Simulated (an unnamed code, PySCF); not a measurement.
C3H8O2Si at 10 levels of theory: results, times and hardware

C3H8O2Si (SMILES C[SiH2]OC(C)=O) has 14 atoms, and is taken here as neutral and with spin multiplicity 1. A run at the CCSD(T)/def2-TZVPP level (309 basis functions) finished in 12 s in the unnamed code, on one NVIDIA H100 GPU and 2 threads of an AMD EPYC 7R13 (Zen 3).

Neighbour distances include: Si–O 1.70 Å, Si–C 1.86 Å, C–O 1.20 to 1.34 Å, C–C 1.50 Å. Single points, computed with the unnamed code. Each one ran with one NVIDIA H100 GPU and 2 threads of an AMD EPYC 7R13 (Zen 3).

Method     Basis                       Energy (hartree)  Correlation energy (hartree)  HOMO–LUMO gap (eV)  Dipole (D)  Wall time  Notes
PBE-D4     def2-TZVPP (309 functions)  −558.80128        –                             5.38                2.41        3.6 s      also forces
r²SCAN-D4  def2-TZVPP (309 functions)  −559.09775        –                             6.00                2.48        6.5 s      also forces
B3LYP-D4   def2-TZVPP (309 functions)  −559.31142        –                             7.67                2.43        5.5 s      also forces
PBE0-D4    def2-TZVPP (309 functions)  −558.84484        –                             8.22                –           3.5 s
ωB97X-V    def2-TZVPP (309 functions)  −559.13755        –                             13.10               –           9.0 s
B2PLYP     def2-TZVPP (309 functions)  −558.93945        –                             –                   –           11 s       10 frozen orbitals
MP2        def2-QZVPP (595 functions)  −558.31442        −1.16994                      –                   –           7.0 s      10 frozen orbitals
CCSD(T)    def2-TZVPP (309 functions)  −558.30295        −1.18022                      –                   –           12 s       10 frozen orbitals

No ratio to PBE-D4/def2-TZVPP is drawn for the higher levels, because of different settings or a GPU on a shared host.

Another geometry was used too. Neighbour distances include: Si–O 1.72 Å, Si–C 1.86 Å, C–O 1.21 to 1.34 Å, C–C 1.50 Å. NMR calculations, run with PySCF 2.14.0 (with in-house routines). Settings: pcSseg-1 (149 functions); density fitting. Each one ran with 1 thread of an Arm Neoverse V1.

Method  Mean C shielding (ppm)  Mean H shielding (ppm)  HOMO–LUMO gap (eV)
PBE     115.9                   29.00                   5.34
B3LYP   113.1                   29.25                   7.61

The CCSD(T)/def2-TZVPP run was launched with:
    dft run in.yaml --threads 2 --pin off --events-out ev --progress --plain --max-ram 32768MiB --backend cuda --devices 0, --max-vram 18GiB

Times are wall-clock times, each measured once on a host shared with other jobs, which makes it rough. Other jobs may have used the GPU too. The times of the unnamed code are those of a development build of December 2026. Unless noted, its times include a search for a lower state from other starts. The results hold for the settings shown, and need not be converged.
